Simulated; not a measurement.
The cost of calculations on CH3Ga

CH3Ga has 5 atoms, and is taken here with a charge of +1 and with spin multiplicity 2. A run at the CCSDT(Q)/cc-pVDZ level (56 basis functions) finished in 22 s, on 1 thread of an Intel Xeon 6975P-C (Granite Rapids). Every run below took under a minute.

Neighbour distances: Ga–C 1.91 Å, Ga–H 1.56 to 1.57 Å, C–H 1.09 Å. Single points, run with an electronic-structure code. Settings: unrestricted.

Method    Basis                    Energy (hartree)  Correlation energy (hartree)  Wall time  Hardware                                            Notes
BLYP      cc-pVDZ (56 functions)   −1964.29049       –                             2.6 s      1 thread, Intel Xeon 6975P-C (Granite Rapids)
PBE       cc-pVDZ (56 functions)   −1963.88451       –                             3.3 s      1 thread, Intel Xeon 6975P-C (Granite Rapids)
B97M-V    cc-pVDZ (56 functions)   −1963.86730       –                             9.5 s      1 thread, Intel Xeon 6975P-C (Granite Rapids)
r²SCAN    cc-pVDZ (56 functions)   −1964.19840       –                             7.5 s      1 thread, Intel Xeon 6975P-C (Granite Rapids)       also forces
HF        cc-pVDZ (56 functions)   −1962.39443       –                             1.8 s      1 thread, Intel Xeon 6975P-C (Granite Rapids)
B3LYP     cc-pVDZ (56 functions)   −1964.28924       –                             1.7 s      1 thread, Intel Xeon 6975P-C (Granite Rapids)
PBE0      cc-pVDZ (56 functions)   −1963.92835       –                             1.9 s      1 thread, Intel Xeon 6975P-C (Granite Rapids)       also forces
ωB97M-V   cc-pVDZ (56 functions)   −1964.09968       –                             7.5 s      1 thread, Intel Xeon 6975P-C (Granite Rapids)       also forces
B2PLYP    cc-pVDZ (56 functions)   −1963.76842       –                             2.5 s      1 thread, Intel Xeon 6975P-C (Granite Rapids)       15 frozen orbitals
RPA@PBE   cc-pVDZ (56 functions)   −1962.67453       −0.33238                      4.6 s      1 thread, Intel Xeon 6975P-C (Granite Rapids)       15 frozen orbitals
CCSD(T)   cc-pVDZ (56 functions)   −1962.57445       −0.18002                      8.5 s      1 thread, Intel Xeon 6975P-C (Granite Rapids)       15 frozen orbitals; also forces
CCSD(T)   cc-pVTZ (115 functions)  −1962.68827       −0.21153                      7.0 s      1 × NVIDIA H100 + 2 threads, AMD EPYC 7R13 (Zen 3)  15 frozen orbitals; also forces
CCSDT(Q)  cc-pVDZ (56 functions)   −1962.57649       −0.18205                      22 s       1 thread, Intel Xeon 6975P-C (Granite Rapids)       15 frozen orbitals

No ratio to PBE/cc-pVDZ is drawn for the higher levels, because of different hardware or settings or searches for a lower state. CCSDT(Q)/cc-pVDZ lies 2.04 millihartree below CCSD(T)/cc-pVDZ. The T1 diagnostic reaches 0.048, so coupled cluster is less dependable here than usual.

The CCSDT(Q)/cc-pVDZ run was launched with:
    dft run in.yaml --threads 1 --pin off --events-out ev --progress --plain --max-ram 2393MiB

Times are wall-clock times, each measured once on a host shared with other jobs, which makes it rough. Other jobs may have used the GPU too. The times of the program are those of a development build of December 2026. Unless noted, its times include a search for a lower state from other starts. Results belong to these settings; their convergence is not shown here.
